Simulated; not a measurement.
# YHf31HO64 at 2 levels of theory: results, times and hardware

The system is a supercell of composition YHf31HO64. A run at the HSE06 level (97 atoms, 1×1×1 shifted k mesh) took 78 s, on one NVIDIA GB300 GPU and 8 threads of an Arm Neoverse V2. Every run below took under five minutes.

Cell: 97 atoms, edges of 10.457, 10.035 and 10.083 Å, angles of 90°, 10.91 Å³ per atom. Single point with forces, populations and analysis of states, run with an electronic-structure code. Settings: plane waves to 420 eV with PAW; a 1×1×1 shifted k mesh; no spin polarisation; symmetry off. HSE06 took 78 s on one NVIDIA GB300 GPU and 8 threads of an Arm Neoverse V2. Result: gap 6.28 eV, largest force 0.884 eV/Å.

The forces show that the atoms are well away from equilibrium.

Starting cell: 97 atoms, edges of 10.457, 10.035 and 10.083 Å, angles of 90°, 10.91 Å³ per atom. Its atoms' positions may differ from those above. Relaxation of the atoms, run with an electronic-structure code. Further output: populations. Settings: plane waves to 420 eV with PAW; a 1×1×1 shifted k mesh; no spin polarisation; symmetry off. PBEsol took 28 s on one NVIDIA GB300 GPU and 8 threads of an Arm Neoverse V2. Result: gap 4.51 eV.

The HSE06 run was launched with `dft run in.yaml --threads 8 --pin off --max-ram 118750MiB --runs-dir r --events-out ev --progress --plain --backend cuda --devices 0,`.

Each time is the wall time of a single run on a shared host, where other jobs can slow it. Other jobs may have used the GPU too. The program was a development build of December 2026, and later builds may differ in speed. Gaps lie between the cell's highest filled and lowest empty level on the k mesh. Results belong to these settings; their convergence is not shown here.
